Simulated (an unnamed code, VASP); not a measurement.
# Ge15SiC16: r²SCAN and HSE06

The system is a periodic cell of composition Ge15SiC16. A run at the HSE06 level (64 atoms, 1×1×1 k mesh) needed 22 min in VASP, on one NVIDIA H100 GPU and 4 MPI ranks on an AMD EPYC 7R13 (Zen 3).

Cell: 64 atoms, edges of 9.103 Å, angles of 90°, 11.79 Å³ per atom. Single point with forces, stress and fields on a grid, run with VASP 6.6.1. Settings: plane waves to 520 eV with PAW (C, Ge_d, Si); a 1×1×1 k mesh; no spin polarisation. HSE06 (PRECFOCK = Fast) took 22 min on one NVIDIA H100 GPU and 4 MPI ranks on an AMD EPYC 7R13 (Zen 3). Result: gap 2.39 eV, pressure −0.9 GPa, largest force 0.086 eV/Å.

The time of HSE06 includes a first step with PBE, which took 5.2 min. A busy host probably lengthened the run of HSE06.

The cell is the same as above. Single point with forces, populations and analysis of states, run with the unnamed code. Settings: plane waves to 500 eV with PAW; a 1×1×1 k mesh; no spin polarisation; r²SCAN. Result: gap 1.83 eV, largest force 0.089 eV/Å.

Each step of the HSE06 run was launched with `mpirun -np 4 vasp_gam > vasp.out`.

Each time is the wall time of a single run on a host shared with other jobs, which makes it rough. Other jobs may have used the GPU too. The unnamed code was a development build of December 2026. Gaps are read on the k mesh, which can miss the band edges. Results belong to these settings; their convergence is not shown here.
